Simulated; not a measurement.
# C2H5NSi: results and run times by method

C2H5NSi has 9 atoms, and is taken here as neutral and with spin multiplicity 1. A run at the CCSD(T)/def2-TZVPP level (205 basis functions) finished in 60 s, on 2 threads of an Arm Neoverse V2. Every run below took under five minutes.

Neighbour distances include: Si–N 1.67 Å, C–N 1.25 Å, C–C 1.49 Å, Si–H 1.53 Å. Single points, computed with an electronic-structure code. Settings: def2-TZVPP (205 functions). Hardware for each run: 2 threads of an Arm Neoverse V2.

| Method | Energy (hartree) | Correlation energy (hartree) | HOMO–LUMO gap (eV) | Wall time | Notes |
| --- | --- | --- | --- | --- | --- |
| PBE-D4 | −423.17187 | – | – | 1.9 s |  |
| r²SCAN-D4 | −423.37731 | – | – | 4.1 s |  |
| B3LYP-D4 | −423.52391 | – | – | 2.2 s |  |
| PBE0-D4 | −423.20361 | – | 4.87 | 2.6 s |  |
| ωB97M-V | −423.40319 | – | – | 8.0 s |  |
| CCSD(T) | −422.75368 | −0.70708 | – | 60 s | 8 frozen orbitals |

With matching settings and hardware, r²SCAN-D4 took about 2.1 times as long as PBE-D4, ωB97M-V about 4.1 times and CCSD(T) about 31 times.

The CCSD(T) run was launched with `dft run in.yaml --threads 2 --pin off --events-out ev --progress --plain --max-ram 4352MiB`.

Times are wall-clock times, each measured once on a host shared with other jobs, which makes it rough. The program was a development build of December 2026, and later builds may differ in speed. Unless noted, its times include a search for a lower state from other starts. Results belong to these settings; their convergence is not shown here.
